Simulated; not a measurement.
# The cost of calculations on C5H5F3Zr

C5H5F3Zr has 14 atoms, and is taken here as neutral and with spin multiplicity 1. A run at the CCSD(T)/def2-SVP level (168 basis functions) took 2.1 min, on 4 threads of an Arm Neoverse V2, building on an earlier run. Every run below took under five minutes.

Neighbour distances: Zr–F 1.91 Å, Zr–C 2.51 to 2.52 Å, C–C 1.41 to 1.42 Å, C–H 1.09 Å. Single points, computed with an electronic-structure code. Hardware for each run: 4 threads of an Arm Neoverse V2.

| Method | Basis | Energy (hartree) | Correlation energy (hartree) | HOMO–LUMO gap (eV) | Dipole (D) | Wall time | Notes |
| --- | --- | --- | --- | --- | --- | --- | --- |
| BLYP-D4 | def2-TZVP (318 functions) | −540.51095 | – | 4.85 | – | 5.5 s | no search from other starts; core potential; started from an earlier run |
| PBE-D4 | def2-TZVP (318 functions) | −540.11576 | – | 4.94 | – | 4.6 s | no search from other starts; core potential; started from an earlier run |
| r²SCAN-D4 | def2-TZVP (318 functions) | −540.42213 | – | 5.31 | – | 11 s | no search from other starts; core potential; started from an earlier run |
| HF | STO-3G (72 functions) | −3987.62254 | – | 14.94 | – | 0.60 s | no search from other starts |
| HSE06 | def2-mTZVP (200 functions) | −540.02287 | – | – | 3.44 | 21 s | core potential; also forces |
| LC-ωPBE | def2-TZVP (318 functions) | −540.33851 | – | 11.77 | – | 6.5 s | no search from other starts; core potential; started from an earlier run |
| PBE0-D4 | def2-TZVP (318 functions) | −540.10160 | – | 6.94 | – | 8.0 s | no search from other starts; core potential; started from an earlier run |
| PBE0-DH | STO-3G (72 functions) | −3990.79746 | – | – | – | 8.0 s | 22 frozen orbitals; unrestricted; also forces |
| MP2 | def2-TZVP (318 functions) | −539.45070 | −1.87117 | – | – | 10 s | 8 frozen orbitals; no search from other starts; core potential; started from an earlier run |
| RPA@PBE | def2-TZVP (318 functions) | −540.27869 | −2.81791 | – | – | 17 s | 8 frozen orbitals; no search from other starts; core potential; started from an earlier run |
| CCSD(T) | def2-SVP (168 functions) | −538.54608 | −1.55940 | – | – | 2.1 min | 8 frozen orbitals; no search from other starts; core potential; started from an earlier run |

No ratio to PBE-D4/def2-TZVP is drawn for the higher levels, because of different settings or a start from an earlier run.

The CCSD(T)/def2-SVP run was launched with `dft run in.yaml --threads 4 --pin off --events-out ev --progress --plain --max-ram 4787MiB`.

Each time is the wall time of a single run on a host shared with other jobs, which makes it rough. The times of the program are those of a development build of December 2026. Unless noted, its times include a search for a lower state from other starts. Results belong to these settings; their convergence is not shown here.
